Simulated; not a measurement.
# The cost of calculations on CH2FGaIn

CH2FGaIn has 6 atoms, and is taken here as neutral and with spin multiplicity 2. A run at the CCSD(T)/def2-SVP level (96 basis functions) finished in 52 s, on 2 threads of an Arm Neoverse V2.

Neighbour distances include: In–Ga 2.84 Å, In–F 2.26 Å, Ga–F 1.97 Å, Ga–C 1.97 Å. Single points, computed with an electronic-structure code. Settings: unrestricted; core potential. Each run used 2 threads of an Arm Neoverse V2.

| Method | Basis | Energy (hartree) | Correlation energy (hartree) | Dipole (D) | Wall time | Notes |
| --- | --- | --- | --- | --- | --- | --- |
| PBE0 | def2-TZVPD (205 functions) | −2253.81094 | – | 1.71 | 18 s | also forces |
| MP2 | def2-TZVPP (188 functions) | −2251.89149 | −0.88227 | – | 62 s | 15 frozen orbitals |
| CCSD(T) | def2-SVP (96 functions) | −2251.20105 | −0.61465 | – | 52 s | 15 frozen orbitals |

No ratio to PBE0/def2-TZVPD is drawn for MP2/def2-TZVPP or CCSD(T)/def2-SVP, since the runs differ in settings.

The CCSD(T)/def2-SVP run was launched with `dft run input.yaml --threads 2 --pin off --max-ram 4350MiB --events-out events.jsonl --progress --plain --runs-dir runs`.

Times are wall-clock times, each measured once on a shared host, where other jobs can slow it. The times of the program are those of a development build of December 2026. Unless noted, its times include a search for a lower state from other starts. The results hold for the settings shown, and need not be converged.
